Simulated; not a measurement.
The cost of calculations on GeSiO

GeSiO has 3 atoms, and is taken here with a charge of +1 and with spin multiplicity 4, which need not be its ground state. A run at the CCSDT(Q)/cc-pVDZ level (59 basis functions) took 87 s, on 1 thread of an Arm Neoverse V1.

Neighbour distances: Ge–Si 2.33 Å, Si–O 1.51 Å. Single points, computed with an electronic-structure code. Settings: unrestricted. Each one ran with 1 thread of an Arm Neoverse V1.

Method    Basis                   Energy (hartree)  Correlation energy (hartree)  Wall time  Notes
LDA       cc-pVDZ (59 functions)  −2436.41125       –                             2.0 s
PBE       cc-pVDZ (59 functions)  −2440.73592       –                             4.0 s
r²SCAN    cc-pVDZ (59 functions)  −2441.19054       –                             15 s
HF        cc-pVDZ (59 functions)  −2438.74734       –                             7.0 s
B3LYP     cc-pVDZ (59 functions)  −2441.31783       –                             5.5 s
PBE0      cc-pVDZ (59 functions)  −2440.79422       –                             6.0 s
ωB97M-V   cc-pVDZ (59 functions)  −2441.10593       –                             17 s
B2PLYP    cc-pVDZ (59 functions)  −2440.66563       –                             10 s       20 frozen orbitals
MP2       6-31G (51 functions)    −2438.55709       −0.22460                      6.0 s      20 frozen orbitals
RPA@PBE   cc-pVDZ (59 functions)  −2439.20583       −0.52541                      7.5 s      20 frozen orbitals
CCSD(T)   cc-pVDZ (59 functions)  −2439.08070       −0.34303                      35 s       20 frozen orbitals
CCSDT     STO-3G (32 functions)   −2411.03988       −0.16828                      13 s       20 frozen orbitals
CCSDT(Q)  cc-pVDZ (59 functions)  −2439.08586       −0.34819                      87 s       20 frozen orbitals

No ratio to PBE/cc-pVDZ is drawn for the higher levels, because of different settings or searches for a lower state. Some correlated runs don't start from the lowest Hartree–Fock determinant. ⟨S²⟩ of the unrestricted determinant reaches 4.19, against 3.75 for a pure spin state. CCSDT(Q)/cc-pVDZ lies 5.16 millihartree below CCSD(T)/cc-pVDZ. The T1 diagnostic reaches 0.098, so coupled cluster is less dependable here than usual.

The CCSDT(Q)/cc-pVDZ run was launched with:
    dft run in.yaml --threads 1 --pin off --events-out ev --progress --plain --max-ram 2393MiB

Each time is the wall time of a single run on a host shared with other jobs, which makes it rough. The times of the program are those of a development build of December 2026. Unless noted, its times include a search for a lower state from other starts. The results hold for the settings shown, and need not be converged.
